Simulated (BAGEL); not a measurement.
What HF and B3LYP cost for C2H4NO

C2H4NO has 8 atoms, and is taken here with a charge of +1 and with spin multiplicity 1. A run at the B3LYP/6-311+G** level (112 basis functions) needed 13 s in BAGEL, on 1 thread of an AMD EPYC 7B13 (Zen 3). Every run below took under a minute.

Neighbour distances: C–O 1.20 Å, C–N 1.31 to 1.47 Å, N–H 1.01 Å, C–H 1.09 Å. Single points, run with BAGEL 1.2.2. Settings: 6-311+G** (112 functions); density fitting with qzvpp-jkfit. Each run used 1 thread of an AMD EPYC 7B13 (Zen 3).

Method  Energy (hartree)  HOMO–LUMO gap (eV)  Wall time
HF      −207.08442        12.00               1.7 s
B3LYP   −208.30098        3.83                13 s
PBE0    −208.05759        4.33                11 s

No ratio to HF is drawn for B3LYP or PBE0, because of a very short run.

The B3LYP run was launched with:
    BAGEL_NUM_THREADS=1 BAGEL input.json > input.out

Times are wall-clock times, each measured once on a shared host, where other jobs can slow it. Results belong to these settings; their convergence is not shown here.
